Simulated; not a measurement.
# Timings for C6Re: PBE, CCSD(T) and more

C6Re has 7 atoms, and is taken here with a charge of −1 and with spin multiplicity 1. A run at the CCSD(T)/def2-SVPD level (155 basis functions) needed 6.0 min, on 4 threads of an Arm Neoverse N1, building on an earlier run. Every run below took under ten minutes.

Neighbour distances: Re–C 1.81 Å, C–C 1.27 to 1.32 Å. Single points, run with an electronic-structure code. Settings: no search from other starts; core potential; started from an earlier run. Each run used 4 threads of an Arm Neoverse N1.

| Method | Basis | Energy (hartree) | Correlation energy (hartree) | HOMO–LUMO gap (eV) | Wall time | Notes |
| --- | --- | --- | --- | --- | --- | --- |
| LDA | def2-TZVPD (265 functions) | −304.50765 | – | – | 14 s |  |
| PBE-D4 | def2-TZVPD (265 functions) | −306.49136 | – | – | 1.7 min | also forces |
| r²SCAN-D4 | def2-TZVPD (265 functions) | −306.61081 | – | 0.05 | 33 s |  |
| HF | def2-TZVPD (265 functions) | −304.45839 | – | 6.55 | 33 s |  |
| PBE0-D4 | def2-TZVPD (265 functions) | −306.40350 | – | 1.36 | 2.4 min |  |
| r²SCAN0-D4 | def2-TZVPD (265 functions) | −306.49090 | – | 1.51 | 63 s |  |
| MP2 | def2-TZVPD (265 functions) | −305.73971 | −1.28132 | – | 5.3 min | 6 frozen orbitals |
| CCSD(T) | def2-SVPD (155 functions) | −305.36876 | −1.17259 | – | 6.0 min | 6 frozen orbitals |

No ratio to PBE-D4/def2-TZVPD is drawn for the higher levels, since the runs differ in settings.

The CCSD(T)/def2-SVPD run was launched with `dft run in.yaml --threads 4 --pin off --events-out ev --progress --plain --max-ram 4787MiB`.

Each time is the wall time of a single run on a shared host, where other jobs can slow it. The program was a development build of December 2026, and later builds may differ in speed. Results belong to these settings; their convergence is not shown here.
